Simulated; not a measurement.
# CH4BLiSi at 2 levels of theory: results, times and hardware

CH4BLiSi has 8 atoms, and is taken here as neutral and with spin multiplicity 1. A run at the r²SCAN-D4/def2-SVP level (75 basis functions) took 2.8 s, on 1 thread of an Arm Neoverse V1. Every run below took under ten seconds.

Neighbour distances include: Si–C 1.81 Å, Li–Si 2.59 Å, B–C 1.32 Å, Li–C 2.26 Å. No bond of normal length joins CH2BLiSi, H and H, which come within 0.81 Å. Single points, run with an electronic-structure code. Each one ran with 1 thread of an Arm Neoverse V1.
- r²SCAN-D4 (def2-SVP, 75 functions; no search from other starts): 2.8 s; energy −361.82523 hartree
- HF (STO-3G, 28 functions): 0.24 s; energy −356.62841 hartree

No ratio is drawn from the two times, since the runs differ in settings.

The r²SCAN-D4/def2-SVP run was launched with `dft run input.yaml --threads 1 --pin off --max-ram 2610MiB --events-out events.jsonl --progress --plain --runs-dir runs`.

Times are wall-clock times, each measured once on a host shared with other jobs, which makes it rough. The program was a development build of December 2026, and later builds may differ in speed. Unless noted, its times include a search for a lower state from other starts. The results hold for the settings shown, and need not be converged.
